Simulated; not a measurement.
# How long does CCSD(T) take for CH2BrSi?

CH2BrSi (SMILES C=[Si-]Br) has 5 atoms, and is taken here with a charge of −1 and with spin multiplicity 1. A run at the CCSD(T)/def2-SVPD level (101 basis functions) took 12 s, on 1 thread of an Arm Neoverse V1. Every run below took under a minute.

Neighbour distances: Si–Br 2.46 Å, Si–C 1.75 Å, C–H 1.10 Å. Single points, run with an electronic-structure code. Each one ran with 1 thread of an Arm Neoverse V1.

| Method | Basis | Energy (hartree) | Correlation energy (hartree) | HOMO–LUMO gap (eV) | Wall time | Notes |
| --- | --- | --- | --- | --- | --- | --- |
| PBE0 | def2-TZVPD (155 functions) | −2902.55790 | – | 4.80 | 6.9 s | also forces |
| MP2 | def2-TZVPPD (176 functions) | −2900.99491 | −0.56780 | – | 6.3 s | 15 frozen orbitals |
| CCSD(T) | def2-SVPD (101 functions) | −2900.50053 | −0.52906 | – | 12 s | 15 frozen orbitals |

No ratio to PBE0/def2-TZVPD is drawn for MP2/def2-TZVPPD or CCSD(T)/def2-SVPD, since the runs differ in settings.

Another geometry was used too. Neighbour distances: Si–Br 2.72 Å, Si–C 1.77 Å, C–H 1.08 to 1.09 Å. Single point, run with an electronic-structure code. Settings: def2-SVPD (101 functions); no search from other starts. r²SCAN-D4 took 2.7 s on 1 thread of an Arm Neoverse V1. Result: energy −2902.51355 hartree.

The CCSD(T)/def2-SVPD run was launched with `dft run input.yaml --threads 1 --pin off --max-ram 2610MiB --events-out events.jsonl --progress --plain --runs-dir runs`.

Each time is the wall time of a single run on a host shared with other jobs, which makes it rough. The times of the program are those of a development build of December 2026. Unless noted, its times include a search for a lower state from other starts. The results hold for the settings shown, and need not be converged.
